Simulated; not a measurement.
# How long does CCSD(T) take for C4H7ClSi?

C4H7ClSi (SMILES C=CC=C([SiH3])Cl) has 13 atoms, and is taken here as neutral and with spin multiplicity 1. A run at the CCSD(T)/def2-SVP level (127 basis functions) needed 17 s, on 2 threads of an Intel Xeon Platinum 8259CL (Cascade Lake).

Neighbour distances include: C–Cl 1.76 Å, Si–C 1.88 Å, C–C 1.35 to 1.45 Å, Si–H 1.49 Å. Single points, run with an electronic-structure code. Each one ran with 2 threads of an Intel Xeon Platinum 8259CL (Cascade Lake).

| Method | Basis | Energy (hartree) | Correlation energy (hartree) | Wall time | Notes |
| --- | --- | --- | --- | --- | --- |
| MP2 | def2-TZVPP (306 functions) | −904.97473 | −0.95776 | 14 s | 14 frozen orbitals |
| CCSD(T) | def2-SVP (127 functions) | −904.44736 | −0.86270 | 17 s | 14 frozen orbitals |

No cost ratio is given, since the runs differ in settings.

Another geometry was used too. Neighbour distances include: C–Cl 1.74 Å, Si–C 1.90 Å, C–C 1.33 to 1.44 Å, Si–H 1.46 Å. Single point, computed with an electronic-structure code. Settings: def2-SVP (127 functions); no search from other starts. r²SCAN-D4 took 2.7 s on 2 threads of an Intel Xeon Platinum 8259CL (Cascade Lake). Result: energy −905.77704 hartree, HOMO–LUMO gap 3.77 eV.

The CCSD(T)/def2-SVP run was launched with `dft run input.yaml --threads 2 --pin off --max-ram 5220MiB --events-out events.jsonl --progress --plain --runs-dir runs`.

Times are wall-clock times, each measured once on a shared host, where other jobs can slow it. The times of the program are those of a development build of December 2026. Unless noted, its times include a search for a lower state from other starts. Results belong to these settings; their convergence is not shown here.
